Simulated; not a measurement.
# BSi2H2OCl at 2 levels of theory: results, times and hardware

BSi2H2OCl has 7 atoms, and is taken here as neutral and with spin multiplicity 1. A run at the r²SCAN-D4/def2-SVP level (92 basis functions) finished in 2.8 s, on 1 thread of an Arm Neoverse V1.

Neighbour distances: Si–Cl 2.29 to 2.65 Å, Si–O 1.51 Å, B–Si 1.96 to 2.02 Å, B–H 1.20 Å. Single points, computed with an electronic-structure code. Each one ran with 1 thread of an Arm Neoverse V1.
- r²SCAN-D4 (def2-SVP, 92 functions; no search from other starts): 2.8 s; energy −1139.90095 hartree
- HF (STO-3G, 39 functions): 0.26 s; energy −1125.10992 hartree

No ratio is drawn from the two times, since the runs differ in settings.

The r²SCAN-D4/def2-SVP run was launched with `dft run input.yaml --threads 1 --pin off --max-ram 2610MiB --events-out events.jsonl --progress --plain --runs-dir runs`.

Times are wall-clock times, each measured once on a host shared with other jobs, which makes it rough. The program was a development build of December 2026, and later builds may differ in speed. Unless noted, its times include a search for a lower state from other starts. Results belong to these settings; their convergence is not shown here.
